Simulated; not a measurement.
# What r²SCAN and CCSD(T) cost for C4H3F3N2

C4H3F3N2 (SMILES FC(F)(F)c1c[nH]cn1) has 12 atoms, and is taken here as neutral and with spin multiplicity 1. A run at the CCSD(T)/def2-SVP level (141 basis functions) finished in 84 s, on 2 threads of an Arm Neoverse V1. Every run below took under five minutes.

Neighbour distances include: C–F 1.35 to 1.36 Å, C–N 1.32 to 1.38 Å, C–C 1.39 to 1.50 Å, N–H 1.02 Å. Single points, computed with an electronic-structure code. Each one ran with 2 threads of an Arm Neoverse V1.
- PBE0 (def2-SVPD, 213 functions; also forces): 11 s; energy −562.30796 hartree, HOMO–LUMO gap 7.26 eV, dipole 6.07 D
- MP2 (def2-TZVPP, 321 functions; 9 frozen orbitals): 18 s; energy −562.43369 hartree, correlation energy −1.76945 hartree
- CCSD(T) (def2-SVP, 141 functions; 9 frozen orbitals): 84 s; energy −561.46103 hartree, correlation energy −1.46512 hartree

No ratio to PBE0/def2-SVPD is drawn for MP2/def2-TZVPP or CCSD(T)/def2-SVP, since the runs differ in settings.

Another geometry was used too. Neighbour distances include: C–F 1.34 to 1.35 Å, C–N 1.30 to 1.36 Å, C–C 1.37 to 1.49 Å, N–H 1.01 Å. Single point, run with an electronic-structure code. Settings: def2-SVP (141 functions); no search from other starts. r²SCAN-D4 took 3.6 s on 2 threads of an Arm Neoverse V1. Result: energy −562.58230 hartree, HOMO–LUMO gap 5.85 eV.

The CCSD(T)/def2-SVP run was launched with `dft run input.yaml --threads 2 --pin off --max-ram 5220MiB --events-out events.jsonl --progress --plain --runs-dir runs`.

Times are wall-clock times, each measured once on a host shared with other jobs, which makes it rough. The times of the program are those of a development build of December 2026. Unless noted, its times include a search for a lower state from other starts. The results hold for the settings shown, and need not be converged.
